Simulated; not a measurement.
How long does CCSD(T) take for C4H5N3?

C4H5N3 (SMILES C=Nc1cnc[nH]1) has 12 atoms, and is taken here as neutral and with spin multiplicity 1. A run at the CCSD(T)/def2-SVP level (123 basis functions) took 23 s, on 2 threads of an AMD EPYC 7R43 (Zen 3). Every run below took under a minute.

Neighbour distances: C–N 1.28 to 1.38 Å, C–C 1.40 Å, N–H 1.01 Å, C–H 1.09 to 1.11 Å. Single points, run with an electronic-structure code. Hardware for each run: 2 threads of an AMD EPYC 7R43 (Zen 3).

Method   Basis                       Energy (hartree)  Correlation energy (hartree)  Wall time  Notes
MP2      def2-TZVPP (287 functions)  −319.04163        −1.23207                      12 s       7 frozen orbitals
CCSD(T)  def2-SVP (123 functions)    −318.53681        −1.08518                      23 s       7 frozen orbitals

No cost ratio is given, since the runs differ in settings.

Another geometry was used too. Neighbour distances: C–N 1.26 to 1.38 Å, C–C 1.38 Å, N–H 1.01 Å, C–H 1.07 to 1.09 Å. Single point, run with an electronic-structure code. Settings: def2-SVP (123 functions); no search from other starts. r²SCAN-D4 took 2.3 s on 2 threads of an AMD EPYC 7R43 (Zen 3). Result: energy −319.24434 hartree.

The CCSD(T)/def2-SVP run was launched with:
    dft run input.yaml --threads 2 --pin off --max-ram 4350MiB --events-out events.jsonl --progress --plain --runs-dir runs

Times are wall-clock times, each measured once on a host shared with other jobs, which makes it rough. The program was a development build of December 2026, and later builds may differ in speed. Unless noted, its times include a search for a lower state from other starts. Results belong to these settings; their convergence is not shown here.
